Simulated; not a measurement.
# The cost of calculations on GaGeH3O

GaGeH3O (SMILES [OH][Ga+][GeH2-]) has 6 atoms, and is taken here as neutral and with spin multiplicity 1. A run at the CCSD(T)/def2-TZVP level (145 basis functions) took 26 s, on 2 threads of an Intel Xeon Platinum 8259CL (Cascade Lake).

Neighbour distances: Ga–Ge 2.55 Å, Ga–O 1.72 Å, Ge–H 1.61 Å, O–H 0.95 Å. Single points, run with an electronic-structure code. Hardware for each run: 2 threads of an Intel Xeon Platinum 8259CL (Cascade Lake).
- r²SCAN-D4 (def2-SVP, 93 functions; no search from other starts): 1.3 s; energy −4078.26682 hartree, HOMO–LUMO gap 3.58 eV
- HF (STO-3G, 44 functions): 0.36 s; energy −4028.13784 hartree

No ratio is drawn from the two times, since the runs differ in settings.

Another geometry was used too. Neighbour distances: Ga–Ge 2.45 Å, Ga–O 1.79 Å, Ge–H 1.61 Å, O–H 0.96 Å. Single point, run with an electronic-structure code. Settings: def2-TZVP (145 functions). CCSD(T) (19 frozen orbitals) took 26 s on 2 threads of an Intel Xeon Platinum 8259CL (Cascade Lake). Result: energy −4075.99895 hartree, correlation energy −0.74210 hartree.

The CCSD(T)/def2-TZVP run was launched with `dft run input.yaml --threads 2 --pin off --max-ram 4350MiB --events-out events.jsonl --progress --plain --runs-dir runs`.

Each time is the wall time of a single run on a host shared with other jobs, which makes it rough. The times of the program are those of a development build of December 2026. Unless noted, its times include a search for a lower state from other starts. Results belong to these settings; their convergence is not shown here.
